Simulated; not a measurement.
# What PBE0 and CCSD(T) cost for CBeKO2

CBeKO2 (SMILES O=[C+][Be][O][K]) has 5 atoms, and is taken here with a charge of +1 and with spin multiplicity 1. A run at the CCSD(T)/def2-TZVPP level (145 basis functions) finished in 14 s, on 1 thread of an Arm Neoverse V1. Every run below took under a minute.

Neighbour distances: K–O 2.44 Å, C–O 1.12 Å, Be–O 1.35 Å, Be–C 1.73 Å. Single points, run with an electronic-structure code. Hardware for each run: 1 thread of an Arm Neoverse V1.

| Method | Basis | Energy (hartree) | Correlation energy (hartree) | HOMO–LUMO gap (eV) | Wall time | Notes |
| --- | --- | --- | --- | --- | --- | --- |
| PBE0 | def2-TZVPD (175 functions) | −802.76522 | – | 4.40 | 8.1 s | also forces |
| CCSD(T) | def2-TZVPP (145 functions) | −802.23071 | −0.87269 | – | 14 s | 8 frozen orbitals |

No cost ratio is given, since the runs differ in settings.

The CCSD(T)/def2-TZVPP run was launched with `dft run input.yaml --threads 1 --pin off --max-ram 2610MiB --events-out events.jsonl --progress --plain --runs-dir runs`.

Times are wall-clock times, each measured once on a shared host, where other jobs can slow it. The program was a development build of December 2026, and later builds may differ in speed. Unless noted, its times include a search for a lower state from other starts. Results belong to these settings; their convergence is not shown here.
